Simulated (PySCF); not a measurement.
# Timings for CH3AuN: PBE, HSE06 and more

CH3AuN has 6 atoms, and is taken here with a charge of +1 and with spin multiplicity 1. A run at the HSE06/def2-TZVP level (120 basis functions) needed 8.0 s in PySCF, on 1 thread of an Arm Neoverse V1. Every run below took under a minute.

Neighbour distances: Au–N 2.03 Å, C–N 1.27 Å, N–H 1.02 Å, C–H 1.10 Å. Single points, computed with PySCF 2.14.0 (with in-house routines). Settings: def2-TZVP (120 functions); density fitting; core potential. Hardware for each run: 1 thread of an Arm Neoverse V1.

| Method | Energy (hartree) | HOMO–LUMO gap (eV) | Wall time |
| --- | --- | --- | --- |
| BP86-D3(BJ) | −230.29273 | 2.77 | 6.5 s |
| PBE-D3(BJ) | −230.07022 | 2.74 | 6.6 s |
| TPSS-D3(BJ) | −230.13853 | 2.92 | 11 s |
| HF | −228.64783 | 11.79 | 1.1 s |
| CAM-B3LYP-D3(BJ) | −230.05355 | 7.51 | 4.5 s |
| HSE06 | −230.03271 | 4.32 | 8.0 s |
| LC-ωPBE | −230.09967 | 10.26 | 7.3 s |

At the same numerical settings on the same kind of machine, HSE06 took about 1.2 times as long as PBE-D3(BJ). No ratio to PBE-D3(BJ) is drawn for TPSS-D3(BJ), since the runs differ in settings.

Times are wall-clock times, each measured once on a shared host, where other jobs can slow it. Results belong to these settings; their convergence is not shown here.
